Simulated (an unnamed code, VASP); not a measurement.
# GaAl31O48: results and run times by method

The system is a supercell of composition GaAl31O48. A run at the HSE06 level (80 atoms, 1×1×1 k mesh) took 8.1 min in VASP, on one NVIDIA H100 GPU and 4 MPI ranks on an AMD EPYC 7R13 (Zen 3).

Cell: 80 atoms, edges of 10.361 Å, angles of 55.3°, 8.76 Å³ per atom. Single points with forces and stress, computed with VASP 6.6.1. Settings: a 1×1×1 k mesh; no spin polarisation.

| Method | Basis | Gap (eV) | Pressure (GPa) | Largest force (eV/Å) | Wall time | Hardware | Notes |
| --- | --- | --- | --- | --- | --- | --- | --- |
| PBE | PAW (Al, Ga_d, O), 520 eV | 5.68 | 0.9 | 0.047 | 15 min | 1 MPI rank, Intel Xeon Platinum 8259CL (Cascade Lake) |  |
| r²SCAN | PAW (Al, Ga_d, O), 580 eV | 6.55 | −7.1 | 0.107 | 54 min | 1 MPI rank, Intel Xeon Platinum 8259CL (Cascade Lake) |  |
| HSE06 | PAW (Al, Ga_d, O), 520 eV | 7.54 | −7.4 | 0.109 | 8.1 min | 1 × NVIDIA H100 + 4 MPI ranks, AMD EPYC 7R13 (Zen 3) | PRECFOCK = Fast |

No ratio to PBE is drawn for r²SCAN or HSE06, since the runs differ in hardware or settings. The gap is 1.86 eV wider with HSE06 than with PBE. The times of r²SCAN and HSE06 include a first step with PBE, which took 17 min and 1.9 min. A busy host probably lengthened the run of HSE06.

The cell is the same as above. Single points with forces, run with the unnamed code. Settings: no spin polarisation. Each one ran with 8 threads of an AMD EPYC 7R43 (Zen 3).

| Method | Basis | k mesh | Gap (eV) | Largest force (eV/Å) | Notes |
| --- | --- | --- | --- | --- | --- |
| PBE | PAW (an earlier set), 420 eV | 2×2×2 shifted | 5.99 | 0.041 | started from an earlier run; also populations and analysis of states |
| r²SCAN | PAW (an earlier set), 500 eV | 1×1×1 | 6.53 | 0.125 |  |
| HSE06 | PAW (an earlier set), 420 eV | 1×1×1 | 7.55 | 0.126 | started from an earlier run; also populations and analysis of states |

No ratio to PBE is drawn for r²SCAN or HSE06, since the runs differ in settings.

Each step of the HSE06 (VASP) run was launched with `mpirun -np 4 vasp_gam > vasp.out`.

Times are wall-clock times, each measured once on a shared host, where other jobs can slow it. Other jobs may have used the GPU too. The unnamed code was a development build of December 2026. Gaps lie between the cell's highest filled and lowest empty level on the k mesh. The 1×1×1 mesh is coarse, and a denser one would cost more. The results hold for the settings shown, and need not be converged.
